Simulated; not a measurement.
# C2H3Mg: results and run times by method

C2H3Mg (SMILES C#[C][MgH2-]) has 6 atoms, and is taken here with a charge of −1 and with spin multiplicity 1. A run at the CCSD(T)/def2-TZVPPD level (160 basis functions) needed 42 s, on 2 threads of an Intel Xeon at 2.5 GHz (Skylake/Cascade Lake). Every run below took under a minute.

Neighbour distances: Mg–C 2.14 Å, C–C 1.22 Å, Mg–H 1.78 Å, C–H 1.06 Å. Single points, run with an electronic-structure code. Each run used 2 threads of an Intel Xeon at 2.5 GHz (Skylake/Cascade Lake).

| Method | Basis | Energy (hartree) | Correlation energy (hartree) | HOMO–LUMO gap (eV) | Wall time | Notes |
| --- | --- | --- | --- | --- | --- | --- |
| PBE0 | def2-TZVPD (136 functions) | −277.85847 | – | 5.14 | 3.9 s | also forces |
| CCSD(T) | def2-TZVPPD (160 functions) | −277.64387 | −0.58576 | – | 42 s | 3 frozen orbitals |

No cost ratio is given, since the runs differ in settings.

Another geometry was used too. Neighbour distances: Mg–C 2.15 Å, C–C 1.21 Å, Mg–H 1.76 Å, C–H 1.07 Å. Single point, run with an electronic-structure code. Settings: def2-SVPD (85 functions); no search from other starts. r²SCAN-D4 took 2.0 s on 2 threads of an Intel Xeon at 2.5 GHz (Skylake/Cascade Lake). Result: energy −277.83002 hartree.

The CCSD(T)/def2-TZVPPD run was launched with `dft run input.yaml --threads 2 --pin off --max-ram 4350MiB --events-out events.jsonl --progress --plain --runs-dir runs`.

Times are wall-clock times, each measured once on a host shared with other jobs, which makes it rough. The program was a development build of December 2026, and later builds may differ in speed. Unless noted, its times include a search for a lower state from other starts. Results belong to these settings; their convergence is not shown here.
